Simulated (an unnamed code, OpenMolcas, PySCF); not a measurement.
# How long does CCSD(T) take for SiSe?

SiSe has 2 atoms, and is taken here with a charge of +1 and with spin multiplicity 2. A run at the CCSD(T)/def2-QZVPP level (159 basis functions) needed 16 s in the unnamed code, on one NVIDIA H100 GPU and 2 threads of an AMD EPYC 7R13 (Zen 3).

Neighbour distances: Si–Se 2.12 Å. Single points, computed with the unnamed code. Settings: STO-3G (27 functions); unrestricted. Each run used 1 thread of an Arm Neoverse V1.

| Method | Energy (hartree) | Correlation energy (hartree) | Wall time | Notes |
| --- | --- | --- | --- | --- |
| BLYP | −2660.58770 | – | 7.2 s |  |
| PBE | −2660.14771 | – | 7.2 s |  |
| r²SCAN | −2660.78514 | – | 27 s |  |
| HF | −2658.93652 | – | 1.4 s |  |
| B3LYP | −2660.71480 | – | 6.9 s |  |
| HSE06 | −2660.38955 | – | 7.8 s |  |
| PBE0 | −2660.39552 | – | 6.0 s |  |
| B2PLYP | −2660.29020 | – | 5.4 s | 14 frozen orbitals |
| MP2 | −2658.98256 | −0.04604 | 2.7 s | 14 frozen orbitals |
| RPA@PBE | −2659.04765 | −0.14878 | 9.9 s | 14 frozen orbitals |
| CCSD(T) | −2659.00243 | −0.06591 | 3.0 s | 14 frozen orbitals |
| CCSDT | −2659.00334 | −0.06683 | 5.1 s | 14 frozen orbitals |
| CCSDT(Q) | −2659.00349 | −0.06697 | 7.5 s | 14 frozen orbitals |
| CCSDTQ | −2659.00341 | −0.06689 | 2.0 min | 14 frozen orbitals |
| full CI | −2659.00545 | – | 4.5 s | 14 frozen orbitals |

No ratio to PBE is drawn for the higher levels, because of different settings or searches for a lower state. CCSDTQ lies 0.98 millihartree below CCSD(T).

The geometry is the same as above. Single points, computed with PySCF 2.14.0. Settings: aug-cc-pVTZ (109 functions); unrestricted.

| Method | Energy (hartree) | Correlation energy (hartree) | Hardware | Notes |
| --- | --- | --- | --- | --- |
| PBE | −2690.24139 | – | 1 thread, Arm Neoverse V1 |  |
| r²SCAN | −2690.70182 | – | 1 thread, Arm Neoverse V1 |  |
| PBE0 | −2690.33336 | – | 1 thread, Arm Neoverse V1 |  |
| B2PLYP | −2690.23702 | – | 1 thread, Arm Neoverse V2 | 14 frozen orbitals |
| CCSD(T) | −2688.82135 | −0.31948 | 1 thread, Arm Neoverse V1 | 14 frozen orbitals |

Another geometry was used too. Neighbour distances: Si–Se 2.06 Å. Single points, run with OpenMolcas 26.06. Each run used 1 thread of an Arm Neoverse V1.

| Method | Basis | Energy (hartree) | Notes |
| --- | --- | --- | --- |
| PBE | aug-cc-pVTZ (109 functions) | −2690.24261 | unrestricted |
| r²SCAN | aug-cc-pVTZ (109 functions) | −2690.70403 | unrestricted |
| HF | aug-cc-pVTZ (109 functions) | −2688.50388 | unrestricted |
| B3LYP | aug-cc-pVTZ (109 functions) | −2690.79733 | unrestricted |
| CCSD(T) | aug-pcseg-1 (63 functions) | −2688.33975 | restricted open-shell |

The geometry is the same as just above. Single points, run with the unnamed code. Settings: unrestricted.

| Method | Basis | Energy (hartree) | Correlation energy (hartree) | Wall time | Hardware | Notes |
| --- | --- | --- | --- | --- | --- | --- |
| PBE | aug-cc-pVTZ (109 functions) | −2690.24261 | – | 24 s | 1 thread, Arm Neoverse V1 |  |
| CCSD(T) | def2-QZVPP (159 functions) | −2689.15682 | −0.62720 | 16 s | 1 × NVIDIA H100 + 2 threads, AMD EPYC 7R13 (Zen 3) | 14 frozen orbitals |

No ratio is drawn from the two times, since the runs differ in hardware and settings. A busy host probably lengthened the run of CCSD(T)/def2-QZVPP.

The CCSD(T)/def2-QZVPP run was launched with `dft run in.yaml --threads 2 --pin off --events-out ev --progress --plain --max-ram 32768MiB --backend cuda --devices 0, --max-vram 18GiB`.

Each time is the wall time of a single run on a shared host, where other jobs can slow it. Other jobs may have used the GPU too. The times of the unnamed code are those of a development build of December 2026. Unless noted, its times include a search for a lower state from other starts. Results belong to these settings; their convergence is not shown here.
